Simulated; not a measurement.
# CH7GaInN at 2 levels of theory: results, times and hardware

CH7GaInN has 11 atoms, and is taken here with a charge of +1 and with spin multiplicity 2. A run at the B3LYP/ANO-RCC-VTZP level (269 basis functions) took 83 s, on 4 threads of an Arm Neoverse V1. Every run below took under five minutes.

Neighbour distances include: In–Ga 2.61 Å, Ga–N 1.82 Å, C–N 1.44 Å, In–H 1.74 Å. Single points with forces, run with an electronic-structure code. Settings: unrestricted. Each one ran with 4 threads of an Arm Neoverse V1.

| Method | Basis | Energy (hartree) | Wall time |
| --- | --- | --- | --- |
| B3LYP | ANO-RCC-VTZP (269 functions) | −7921.77393 | 83 s |
| BHLYP-D3(BJ)-ATM | x2c-TZVPPall (268 functions) | −7921.52089 | 75 s |

No ratio is drawn from the two times, since the runs differ in settings.

The B3LYP/ANO-RCC-VTZP run was launched with `dft run in.yaml --threads 4 --pin off --events-out ev --progress --plain --max-ram 10444MiB`.

Times are wall-clock times, each measured once on a shared host, where other jobs can slow it. The program was a development build of December 2026, and later builds may differ in speed. Unless noted, its times include a search for a lower state from other starts. Results belong to these settings; their convergence is not shown here.
